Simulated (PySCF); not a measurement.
# The cost of calculations on C5H7NO

C5H7NO (SMILES C#CC(=O)N(C)C) has 14 atoms, and is taken here as neutral and with spin multiplicity 1. An NMR calculation at the PBE0/pcSseg-1 level (154 basis functions) finished in 37 s in PySCF, on 1 thread of an Intel Xeon at 2.5 GHz. Every run below took under a minute.

Neighbour distances: C–O 1.22 Å, C–N 1.37 to 1.44 Å, C–C 1.21 to 1.46 Å, C–H 1.08 to 1.10 Å. NMR calculation, computed with PySCF 2.14.0 (with in-house routines). Settings: pcSseg-1 (154 functions); density fitting. CAM-B3LYP took 18 s on 1 thread of an Intel Xeon 6975P-C (Granite Rapids). Result: mean C shielding 104.0 ppm, mean H shielding 28.33 ppm, HOMO–LUMO gap 8.84 eV.

Another geometry was used too. Neighbour distances: C–O 1.22 Å, C–N 1.35 to 1.44 Å, C–C 1.20 to 1.45 Å, C–H 1.05 to 1.09 Å. NMR calculation, run with PySCF 2.14.0 (with in-house routines). Settings: pcSseg-1 (154 functions); density fitting. PBE0 took 37 s on 1 thread of an Intel Xeon at 2.5 GHz. Result: mean C shielding 108.0 ppm, mean H shielding 28.58 ppm, HOMO–LUMO gap 6.41 eV.

Times are wall-clock times, each measured once on a host shared with other jobs, which makes it rough. Results belong to these settings; their convergence is not shown here.
